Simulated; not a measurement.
# The cost of calculations on CH7AlFGaSi2

CH7AlFGaSi2 has 13 atoms, and is taken here as neutral and with spin multiplicity 1. A run at the CCSD(T)/def2-TZVPP level (334 basis functions) finished in 7.0 s, on one NVIDIA H100 GPU and 2 threads of an AMD EPYC 7R13 (Zen 3).

Neighbour distances include: Ga–Si 2.34 Å, Ga–Al 2.48 Å, Si–Si 2.32 Å, Al–Si 2.50 to 2.60 Å. Single points, computed with an electronic-structure code. Each one ran with one NVIDIA H100 GPU and 2 threads of an AMD EPYC 7R13 (Zen 3).

| Method | Basis | Energy (hartree) | Correlation energy (hartree) | HOMO–LUMO gap (eV) | Dipole (D) | Wall time | Notes |
| --- | --- | --- | --- | --- | --- | --- | --- |
| LDA | def2-TZVPP (334 functions) | −2881.13653 | – | 2.35 | – | 3.1 s |  |
| revPBE-D4 | def2-TZVPP (334 functions) | −2888.23452 | – | 2.45 | – | 3.4 s |  |
| B97M-V | def2-TZVPP (334 functions) | −2887.96383 | – | 2.65 | – | 3.7 s |  |
| r²SCAN-D4 | def2-TZVPP (334 functions) | −2888.41036 | – | 2.69 | 1.90 | 4.1 s | also forces |
| HSE06-D4 | def2-TZVPP (334 functions) | −2887.79061 | – | 3.23 | – | 3.1 s |  |
| PBE0-D4 | def2-TZVPP (334 functions) | −2887.81759 | – | 3.97 | – | 2.4 s |  |
| r²SCAN0-D4 | def2-TZVPP (334 functions) | −2888.35348 | – | 4.12 | – | 2.6 s |  |
| B2PLYP | def2-TZVPP (334 functions) | −2887.73188 | – | – | – | 3.3 s | 26 frozen orbitals |
| MP2 | def2-QZVPP (623 functions) | −2885.88116 | −1.29499 | – | – | 7.5 s | 26 frozen orbitals |
| RPA@PBE | def2-TZVPP (334 functions) | −2886.06329 | −1.64948 | – | – | 4.8 s | 26 frozen orbitals |
| CCSD(T) | def2-TZVPP (334 functions) | −2885.59461 | −1.07913 | – | – | 7.0 s | 26 frozen orbitals |

No ratio to LDA/def2-TZVPP is drawn for the higher levels, because of different settings or a GPU on a shared host.

The CCSD(T)/def2-TZVPP run was launched with `dft run in.yaml --threads 2 --pin off --events-out ev --progress --plain --max-ram 20480MiB --backend cuda --devices 0, --max-vram 18GiB`.

Each time is the wall time of a single run on a host shared with other jobs, which makes it rough. Other jobs may have used the GPU too. The program was a development build of December 2026, and later builds may differ in speed. Unless noted, its times include a search for a lower state from other starts. Results belong to these settings; their convergence is not shown here.
